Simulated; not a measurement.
AlSiH2TeF: results and run times by method

AlSiH2TeF (SMILES [F][AlH-]1[Si+]=[TeH]1) has 6 atoms, and is taken here as neutral and with spin multiplicity 3, which need not be its ground state. A run at the r²SCAN-D4/def2-SVP level (86 basis functions) took 9.6 s, on 1 thread of an Intel Xeon at 2.5 GHz (Skylake/Cascade Lake).

Neighbour distances include: Si–Te 2.77 Å, Al–Te 2.66 Å, Al–Si 2.43 Å, Al–F 1.66 Å. Single points, run with an electronic-structure code. Settings: unrestricted. Each one ran with 1 thread of an Intel Xeon at 2.5 GHz (Skylake/Cascade Lake).

Method     Basis                    Energy (hartree)  Wall time  Notes
r²SCAN-D4  def2-SVP (86 functions)  −900.77120        9.6 s      no search from other starts; core potential
HF         STO-3G (52 functions)    −7170.93989       2.3 s

No ratio is drawn from the two times, since the runs differ in settings.

The r²SCAN-D4/def2-SVP run was launched with:
    dft run input.yaml --threads 1 --pin off --max-ram 2610MiB --events-out events.jsonl --progress --plain --runs-dir runs

Each time is the wall time of a single run on a host shared with other jobs, which makes it rough. The times of the program are those of a development build of December 2026. Unless noted, its times include a search for a lower state from other starts. Results belong to these settings; their convergence is not shown here.
